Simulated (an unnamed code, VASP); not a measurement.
# TiAl3: results and run times by method

The system is a periodic cell of composition TiAl3. A run at the r²SCAN level (16 atoms, 5×5×3 k mesh) needed 25 min in VASP, with 1 MPI rank on an AMD EPYC (Zen 5).

Starting cell: 20 atoms, space group P1, edges of 7.454 Å, angles of 109.3°, 109.5° and 109.5°, 15.94 Å³ per atom. Relaxation of cell and atoms, run with the unnamed code. Settings: plane waves to 420 eV with PAW; a 2×2×2 shifted k mesh; no spin polarisation; symmetry off; PBE. Result: relaxed volume 16.39 Å³/atom, no gap.

Another cell: 16 atoms, space group Cm, edges of 3.527, 8.236 and 8.229 Å, angles of 78.4°, 90° and 102.4°, 14.28 Å³ per atom. Single point with forces, stress and fields on a grid, run with VASP 6.6.1. Settings: plane waves to 550 eV with PAW (Al, Ti_sv); a 5×5×3 k mesh; no spin polarisation. r²SCAN took 25 min with 1 MPI rank on an AMD EPYC (Zen 5). Result: no gap, pressure 15.2 GPa, largest force 2.087 eV/Å.

The forces show that the atoms are well away from equilibrium. The time of r²SCAN includes a first step with PBE, which took 6.9 min.

Each step of the r²SCAN run was launched with `mpirun -np 1 vasp_std > vasp.out`.

Times are wall-clock times, each measured once on a shared host, where other jobs can slow it. The 2×2×2 mesh is coarse, and a denser one would cost more. Results belong to these settings; their convergence is not shown here.
